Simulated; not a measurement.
# How long does PBE0 take for C4H13AlSi?

C4H13AlSi has 19 atoms, and is taken here as neutral and with spin multiplicity 3, which need not be its ground state. A run at the PBE0-D4/def2-TZVP level (276 basis functions) needed 15 s, on one NVIDIA H100 GPU and 2 threads of an AMD EPYC 7R13 (Zen 3).

Neighbour distances include: Al–Si 2.48 Å, Al–C 1.98 Å, C–C 1.54 Å, Si–H 1.51 Å. Single points, computed with an electronic-structure code. Settings: def2-TZVP (276 functions); unrestricted; no search from other starts. Each run used one NVIDIA H100 GPU and 2 threads of an AMD EPYC 7R13 (Zen 3).

| Method | Energy (hartree) | Wall time | Notes |
| --- | --- | --- | --- |
| PBE-D4 | −691.59954 | 16 s | started from an earlier run |
| r²SCAN-D4 | −691.95335 | 14 s | started from an earlier run |
| PBE0-D4 | −691.67616 | 15 s |  |

No ratio to PBE-D4 is drawn for r²SCAN-D4 or PBE0-D4, because of different settings or a start from an earlier run. A busy host probably lengthened the runs of PBE-D4, r²SCAN-D4 and PBE0-D4.

The PBE0-D4 run was launched with `dft run in.yaml --threads 2 --pin off --events-out ev --progress --plain --max-ram 32768MiB --backend cuda --devices 0, --max-vram 18GiB`.

Each time is the wall time of a single run on a shared host, where other jobs can slow it. Other jobs may have used the GPU too. The times of the program are those of a development build of December 2026. Results belong to these settings; their convergence is not shown here.
